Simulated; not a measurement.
# NaZn31Se32 at 2 levels of theory: results, times and hardware

The system is a supercell of composition NaZn31Se32 with a charge of +1 per cell. A run at the HSE06 level (64 atoms, 1×1×1 shifted k mesh) needed 2.4 min, on one NVIDIA GB300 GPU and 8 threads of an Arm Neoverse V2. Every run below took under five minutes.

Cell: 64 atoms, edges of 11.267 Å, angles of 90°, 22.35 Å³ per atom. Single point with forces, populations and analysis of states, computed with an electronic-structure code. Settings: plane waves to 420 eV with PAW; a 1×1×1 shifted k mesh; spin-polarised; symmetry off. HSE06 took 2.4 min on one NVIDIA GB300 GPU and 8 threads of an Arm Neoverse V2. Result: largest force 0.138 eV/Å.

At one k point in this cell, the results of HSE06 may be off.

Starting cell: 64 atoms, edges of 11.267 Å, angles of 90°, 22.35 Å³ per atom. Its atoms' positions may differ from those above. Relaxation of the atoms, run with an electronic-structure code. Further output: populations. Settings: plane waves to 420 eV with PAW; a 1×1×1 shifted k mesh; spin-polarised; symmetry off. PBEsol took 14 s on one NVIDIA GB300 GPU and 8 threads of an Arm Neoverse V2. Result: gap 0.07 eV, net moment 1.87 μB.

The HSE06 run was launched with `dft run in.yaml --threads 8 --pin off --max-ram 118750MiB --runs-dir r --events-out ev --progress --plain --backend cuda --devices 0,`.

Each time is the wall time of a single run on a host shared with other jobs, which makes it rough. Other jobs may have used the GPU too. The program was a development build of December 2026, and later builds may differ in speed. With spin, its times can include a search for a lower state. Gaps lie between the cell's highest filled and lowest empty level on the k mesh. The results hold for the settings shown, and need not be converged.
